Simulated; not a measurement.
How long does CCSD(T) take for CH6FNSi2?

CH6FNSi2 has 11 atoms, and is taken here as neutral and with spin multiplicity 1. A run at the CCSD(T)/def2-TZVPP level (261 basis functions) took 2.3 min, on 4 threads of an Arm Neoverse V2. Every run below took under five minutes.

Neighbour distances include: Si–F 1.62 Å, Si–N 1.71 to 1.75 Å, Si–C 1.86 Å, Si–H 1.49 Å. Single points, computed with an electronic-structure code. Each one ran with 4 threads of an Arm Neoverse V2.

Method     Basis                       Energy (hartree)  Correlation energy (hartree)  HOMO–LUMO gap (eV)  Dipole (D)  Wall time  Notes
PBE-D4     def2-TZVPP (261 functions)  −774.99059        –                             3.92                2.33        2.1 s      also forces
r²SCAN-D4  def2-TZVPP (261 functions)  −775.35476        –                             4.24                2.40        5.5 s      also forces
PBE0-D4    def2-TZVPP (261 functions)  −775.05552        –                             5.88                –           2.6 s
ωB97M-V    def2-TZVPP (261 functions)  −775.39994        –                             10.02               2.18        11 s       also forces
ωB97X-V    def2-TZVPP (261 functions)  −775.34920        –                             10.28               –           7.5 s
B2PLYP     def2-TZVPP (261 functions)  −775.13344        –                             –                   –           6.5 s      13 frozen orbitals
MP2        def2-QZVPP (491 functions)  −774.28830        −0.92907                      –                   –           29 s       13 frozen orbitals
CCSD(T)    def2-TZVPP (261 functions)  −774.27035        −0.93909                      –                   –           2.3 min    13 frozen orbitals

On like hardware and at like settings, r²SCAN-D4/def2-TZVPP took about 2.6 times as long as PBE-D4/def2-TZVPP, and ωB97M-V/def2-TZVPP about 5.1 times. No ratio to PBE-D4/def2-TZVPP is drawn for the other higher levels, since the runs differ in settings.

The CCSD(T)/def2-TZVPP run was launched with:
    dft run in.yaml --threads 4 --pin off --events-out ev --progress --plain --max-ram 10444MiB

Each time is the wall time of a single run on a shared host, where other jobs can slow it. The program was a development build of December 2026, and later builds may differ in speed. Unless noted, its times include a search for a lower state from other starts. Results belong to these settings; their convergence is not shown here.
